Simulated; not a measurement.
# Timings for NbSe2I: PBE and r²SCAN

The system is a crystal of composition NbSe2I. A run at the r²SCAN level (4 atoms, 12×12×4 k mesh) took 42 s, on 1 thread of an Arm Neoverse V2. Every run below took under five minutes.

Cell: 4 atoms, space group P-3m1, edges of 3.473, 3.473 and 11.055 Å, angles of 90°, 90° and 120°, 28.87 Å³ per atom. Single points with forces and stress, computed with an electronic-structure code. Settings: a 12×12×4 k mesh; no spin polarisation. Each run used 1 thread of an Arm Neoverse V2.

| Method | Basis | Gap (eV) | Pressure (GPa) | Largest force (eV/Å) | Wall time | Notes |
| --- | --- | --- | --- | --- | --- | --- |
| PBE | PAW, 420 eV | none | 0.0 | 0.001 | 79 s | also bands on a path, DOS, Bader charges and populations |
| r²SCAN | PAW, 500 eV | none | −0.6 | 0.227 | 42 s |  |

No ratio is drawn from the two times, since the runs differ in settings.

The r²SCAN run was launched with `dft run input.yaml --threads 1 --pin off --max-ram 2560MiB --backend cpu --events-out ev --progress --plain --runs-dir out`.

Each time is the wall time of a single run on a host shared with other jobs, which makes it rough. The times of the program are those of a development build of December 2026. Results belong to these settings; their convergence is not shown here.
